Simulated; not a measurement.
# C5H8Ge at 2 levels of theory: results, times and hardware

C5H8Ge (SMILES C=[C]1C=[C](C)[GeH2]1) has 14 atoms, and is taken here as neutral and with spin multiplicity 1. A run at the r²SCAN-D4/def2-SVP level (142 basis functions) finished in 1.9 s, on 4 threads of an Arm Neoverse V1. Every run below took under ten seconds.

Neighbour distances: Ge–C 1.98 Å, C–C 1.33 to 1.49 Å, Ge–H 1.52 Å, C–H 1.08 to 1.09 Å. Single points, computed with an electronic-structure code. Hardware for each run: 4 threads of an Arm Neoverse V1.

| Method | Basis | Energy (hartree) | Wall time | Notes |
| --- | --- | --- | --- | --- |
| r²SCAN-D4 | def2-SVP (142 functions) | −2271.74349 | 1.9 s | no search from other starts |
| HF | STO-3G (51 functions) | −2243.35923 | 0.24 s |  |

No cost ratio is given, since the runs differ in settings.

The r²SCAN-D4/def2-SVP run was launched with `dft run input.yaml --threads 4 --pin off --max-ram 7830MiB --events-out events.jsonl --progress --plain --runs-dir runs`.

Each time is the wall time of a single run on a host shared with other jobs, which makes it rough. The times of the program are those of a development build of December 2026. Unless noted, its times include a search for a lower state from other starts. The results hold for the settings shown, and need not be converged.
